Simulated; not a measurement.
# CH5B2ClO at 8 levels of theory: results, times and hardware

CH5B2ClO (SMILES BB(Cl)OC) has 10 atoms, and is taken here as neutral and with spin multiplicity 1. A run at the CCSD(T)/def2-TZVPP level (236 basis functions) took 1.8 min, on 4 threads of an Arm Neoverse V1. Every run below took under five minutes.

Neighbour distances include: B–Cl 1.78 Å, C–O 1.41 Å, B–O 1.34 Å, B–B 1.67 Å. Single points, computed with an electronic-structure code. Each one ran with 4 threads of an Arm Neoverse V1.

| Method | Basis | Energy (hartree) | Correlation energy (hartree) | HOMO–LUMO gap (eV) | Dipole (D) | Wall time | Notes |
| --- | --- | --- | --- | --- | --- | --- | --- |
| PBE-D4 | def2-TZVPP (236 functions) | −625.94789 | – | 3.84 | 2.60 | 2.3 s | also forces |
| r²SCAN-D4 | def2-TZVPP (236 functions) | −626.22835 | – | 4.50 | 2.72 | 4.2 s | also forces |
| PBE0-D4 | def2-TZVPP (236 functions) | −626.00559 | – | 6.19 | – | 2.4 s |  |
| ωB97M-V | def2-TZVPP (236 functions) | −626.25933 | – | 10.40 | 2.82 | 9.5 s | also forces |
| ωB97X-V | def2-TZVPP (236 functions) | −626.24096 | – | 10.82 | – | 6.0 s |  |
| B2PLYP | def2-TZVPP (236 functions) | −626.08722 | – | – | – | 4.6 s | 9 frozen orbitals |
| MP2 | def2-QZVPP (448 functions) | −625.51075 | −0.85171 | – | – | 19 s | 9 frozen orbitals |
| CCSD(T) | def2-TZVPP (236 functions) | −625.51155 | −0.87309 | – | – | 1.8 min | 9 frozen orbitals |

With matching settings and hardware, r²SCAN-D4/def2-TZVPP took about 1.8 times as long as PBE-D4/def2-TZVPP, and ωB97M-V/def2-TZVPP about 4.2 times. No ratio to PBE-D4/def2-TZVPP is drawn for the other higher levels, since the runs differ in settings.

Neighbour distances at the start include: B–Cl 1.80 Å, C–O 1.42 Å, B–O 1.35 Å, B–B 1.67 Å. Geometry optimisations, computed with an electronic-structure code.

| Method | Basis | Energy (hartree) | Dipole (D) | Wall time | Hardware |
| --- | --- | --- | --- | --- | --- |
| r²SCAN-D4 | def2-SVP (99 functions) | −625.88122 | 2.86 | 50 s | 1 thread, Intel Xeon 6975P-C (Granite Rapids) |
| PBE0-D4 | def2-TZVP (191 functions) | −626.00421 | 2.77 | 45 s | 4 threads, Arm Neoverse V1 |

No ratio is drawn from the two times, since the runs differ in hardware and settings.

The CCSD(T)/def2-TZVPP run was launched with `dft run in.yaml --threads 4 --pin off --events-out ev --progress --plain --max-ram 10444MiB`.

Each time is the wall time of a single run on a host shared with other jobs, which makes it rough. The program was a development build of December 2026, and later builds may differ in speed. Unless noted, its times include a search for a lower state from other starts. Results belong to these settings; their convergence is not shown here.
